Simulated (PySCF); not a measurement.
# Timings for SmB2H8: BLYP and ωB97X

SmB2H8 has 11 atoms, and is taken here with a charge of +1 and with spin multiplicity 1. A run at the ωB97X level (101 basis functions) needed 10 s in PySCF, on 2 threads of an Intel Xeon Platinum 8488C (Sapphire Rapids), building on an earlier run. Every run below took under a minute.

Neighbour distances: Sm–B 2.42 Å, Sm–H 2.19 to 2.28 Å, B–H 1.20 to 1.27 Å. Single points with forces, computed with PySCF 2.14.0. Settings: Sm lcecp-1-SVP with ECP51, B def2-SVP, H def2-SVP (101 functions); density fitting; 5 f electrons in the core, outside the multiplicity; started from an earlier run. Each one ran with 2 threads of an Intel Xeon Platinum 8488C (Sapphire Rapids).
- BLYP: 7.4 s; energy −88.85499 hartree, HOMO–LUMO gap 3.94 eV
- ωB97X: 10 s; energy −88.93783 hartree, HOMO–LUMO gap 10.81 eV

No ratio is drawn from the two times, because of a start from an earlier run.

The ωB97X run was launched with `OMP_NUM_THREADS=2 python run.py`.

Times are wall-clock times, each measured once on a shared host, where other jobs can slow it. The results hold for the settings shown, and need not be converged.
